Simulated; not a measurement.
# CHSSi: results and run times by method

CHSSi has 4 atoms, and is taken here as neutral and with spin multiplicity 2. A run at the CCSD(T)/def2-TZVPP level (129 basis functions) needed 23 s, on 2 threads of an Intel Xeon Platinum 8259CL (Cascade Lake).

Neighbour distances: C–S 1.54 Å, Si–C 1.78 Å, Si–H 1.52 Å. Single points, run with an electronic-structure code. Settings: def2-TZVPP (129 functions); unrestricted. Each one ran with 2 threads of an Intel Xeon Platinum 8259CL (Cascade Lake).
- PBE-D4: 2.5 s; energy −725.97492 hartree
- r²SCAN-D4: 3.6 s; energy −726.25795 hartree
- B3LYP-D4: 2.7 s; energy −726.37676 hartree
- PBE0-D4: 3.3 s; energy −726.02262 hartree
- ωB97M-V: 8.5 s; energy −726.27357 hartree
- CCSD(T) (11 frozen orbitals): 23 s; energy −725.31977 hartree, correlation energy −0.46922 hartree

No ratio to PBE-D4 is drawn for the higher levels, because of different settings or searches for a lower state.

The CCSD(T) run was launched with `dft run in.yaml --threads 2 --pin off --events-out ev --progress --plain --max-ram 4352MiB`.

Each time is the wall time of a single run on a host shared with other jobs, which makes it rough. The program was a development build of December 2026, and later builds may differ in speed. Unless noted, its times include a search for a lower state from other starts. The results hold for the settings shown, and need not be converged.
